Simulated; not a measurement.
# The cost of calculations on InBH3Cl

InBH3Cl has 6 atoms, and is taken here as neutral and with spin multiplicity 1. A run at the CCSD(T)/def2-TZVPP level (165 basis functions) finished in 45 s, on 2 threads of an Arm Neoverse V1. Every run below took under a minute.

Neighbour distances: In–Cl 2.35 Å, In–B 2.28 Å, B–H 1.20 Å. Single points, computed with an electronic-structure code. Settings: def2-TZVPP (165 functions); core potential. Each one ran with 2 threads of an Arm Neoverse V1.
- PBE-D4: 2.7 s; energy −676.83162 hartree
- r²SCAN-D4: 5.5 s; energy −677.08161 hartree
- B3LYP-D4: 2.4 s; energy −677.16154 hartree
- PBE0-D4: 2.8 s; energy −676.87246 hartree, HOMO–LUMO gap 6.15 eV
- ωB97M-V: 10 s; energy −676.95790 hartree
- CCSD(T) (10 frozen orbitals): 45 s; energy −675.84678 hartree, correlation energy −0.64387 hartree

On like hardware and at like settings, r²SCAN-D4 took about 2.0 times as long as PBE-D4, ωB97M-V about 3.7 times and CCSD(T) about 17 times.

The CCSD(T) run was launched with `dft run in.yaml --threads 2 --pin off --events-out ev --progress --plain --max-ram 4352MiB`.

Times are wall-clock times, each measured once on a host shared with other jobs, which makes it rough. The times of the program are those of a development build of December 2026. Unless noted, its times include a search for a lower state from other starts. The results hold for the settings shown, and need not be converged.
